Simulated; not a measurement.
# How long does CCSD(T) take for C4H6B2Cl2?

C4H6B2Cl2 (SMILES BC1C=C(B(Cl)Cl)C1) has 14 atoms, and is taken here as neutral and with spin multiplicity 1. A run at the CCSD(T)/def2-SVP level (150 basis functions) needed 35 s, on 4 threads of an Arm Neoverse V1.

Neighbour distances include: B–Cl 1.77 Å, C–C 1.36 to 1.57 Å, B–C 1.53 to 1.56 Å, C–H 1.09 to 1.12 Å. Single points, run with an electronic-structure code. Each run used 4 threads of an Arm Neoverse V1.
- MP2 (def2-TZVPP, 354 functions; 16 frozen orbitals): 14 s; energy −1124.65862 hartree, correlation energy −1.21120 hartree
- CCSD(T) (def2-SVP, 150 functions; 16 frozen orbitals): 35 s; energy −1123.98147 hartree, correlation energy −1.06419 hartree

No ratio is drawn from the two times, since the runs differ in settings.

Another geometry was used too. Neighbour distances include: B–Cl 1.73 Å, C–C 1.35 to 1.56 Å, B–C 1.53 to 1.57 Å, C–H 1.08 to 1.10 Å. Single point, computed with an electronic-structure code. Settings: def2-SVP (150 functions); no search from other starts. r²SCAN-D4 took 2.4 s on 4 threads of an Arm Neoverse V1. Result: energy −1125.52600 hartree.

The CCSD(T)/def2-SVP run was launched with `dft run input.yaml --threads 4 --pin off --max-ram 7830MiB --events-out events.jsonl --progress --plain --runs-dir runs`.

Each time is the wall time of a single run on a host shared with other jobs, which makes it rough. The program was a development build of December 2026, and later builds may differ in speed. Unless noted, its times include a search for a lower state from other starts. Results belong to these settings; their convergence is not shown here.
